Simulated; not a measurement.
# How long does r²SCAN take for CH4GeLi?

CH4GeLi has 7 atoms, and is taken here with a charge of −1 and with spin multiplicity 1. A run at the r²SCAN-D4/def2-SVPD level (102 basis functions) took 1.4 s, on 2 threads of an Arm Neoverse V2. Every run below took under ten seconds.

Neighbour distances include: Ge–C 1.73 Å, Li–Ge 2.63 Å, Li–C 2.16 Å, C–H 1.09 Å. No bond of normal length joins CH2GeLi, H and H, which come within 0.80 Å. Single points, run with an electronic-structure code. Each run used 2 threads of an Arm Neoverse V2.

| Method | Basis | Energy (hartree) | Wall time | Notes |
| --- | --- | --- | --- | --- |
| r²SCAN-D4 | def2-SVPD (102 functions) | −2124.62429 | 1.4 s | no search from other starts |
| HF | STO-3G (32 functions) | −2098.59363 | 0.10 s |  |

No cost ratio is given, since the runs differ in settings.

The r²SCAN-D4/def2-SVPD run was launched with `dft run input.yaml --threads 2 --pin off --max-ram 4350MiB --events-out events.jsonl --progress --plain --runs-dir runs`.

Times are wall-clock times, each measured once on a host shared with other jobs, which makes it rough. The times of the program are those of a development build of December 2026. Unless noted, its times include a search for a lower state from other starts. Results belong to these settings; their convergence is not shown here.
